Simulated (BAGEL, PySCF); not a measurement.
# The cost of calculations on BSiPH5F

BSiPH5F (SMILES BP[SiH2]F) has 9 atoms, and is taken here as neutral and with spin multiplicity 1. A run at the MP2/6-311G** level (118 basis functions) finished in 3.6 s in PySCF, on 1 thread of an Arm Neoverse V2.

Neighbour distances include: Si–P 2.22 Å, Si–F 1.62 Å, B–P 1.83 Å, P–H 1.38 Å. Single points, run with BAGEL 1.2.2. Settings: cc-pVDZ (89 functions); density fitting with qzvpp-jkfit. Each run used 1 thread of an Arm Neoverse V2.
- HF: 1.4 s; energy −756.74842 hartree, HOMO–LUMO gap 11.89 eV, dipole 1.16 D
- B3LYP: 7.8 s; energy −758.61752 hartree, HOMO–LUMO gap 5.60 eV, dipole 1.23 D
- PBE0: 7.5 s; energy −758.18841 hartree, HOMO–LUMO gap 6.01 eV, dipole 1.16 D

No ratio to HF is drawn for B3LYP or PBE0, because of a very short run.

The geometry is the same as above. Single point, run with PySCF 2.14.0. Settings: 6-311G** (118 functions). MP2 (12 frozen orbitals) took 3.6 s on 1 thread of an Arm Neoverse V2. Result: energy −757.30703 hartree, correlation energy −0.51376 hartree.

The MP2/6-311G** run was launched with `OMP_NUM_THREADS=1 python calc.py`.

Times are wall-clock times, each measured once on a host shared with other jobs, which makes it rough. Results belong to these settings; their convergence is not shown here.
